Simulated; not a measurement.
# How long does MP2 take for BSiH4O2F?

BSiH4O2F has 9 atoms, and is taken here with a charge of +1 and with spin multiplicity 2. A run at the MP2/def2-SVP level (94 basis functions) needed 1.6 s, on 1 thread of an Intel Xeon 6975P-C (Granite Rapids). Every run below took under ten seconds.

Neighbour distances include: Si–O 1.63 Å, B–Si 2.30 Å, B–F 1.30 Å, B–O 1.30 Å. Single points, computed with an electronic-structure code. Settings: def2-SVP (94 functions); unrestricted. Each one ran with 1 thread of an Intel Xeon 6975P-C (Granite Rapids).

| Method | Energy (hartree) | Correlation energy (hartree) | Wall time | Notes |
| --- | --- | --- | --- | --- |
| PBE | −566.09200 | – | 1.8 s |  |
| HF | −564.62659 | – | 1.1 s |  |
| B3LYP | −566.55664 | – | 2.8 s |  |
| MP2 | −565.34286 | −0.71626 | 1.6 s | 9 frozen orbitals |

No ratio to PBE is drawn for B3LYP or MP2, because of searches for a lower state.

The MP2 run was launched with `dft run run.yaml --threads 1 --pin off --max-ram 3480MiB --events-out events.jsonl --progress --plain --runs-dir runs`.

Each time is the wall time of a single run on a shared host, where other jobs can slow it. The times of the program are those of a development build of December 2026. Unless noted, its times include a search for a lower state from other starts. The results hold for the settings shown, and need not be converged.
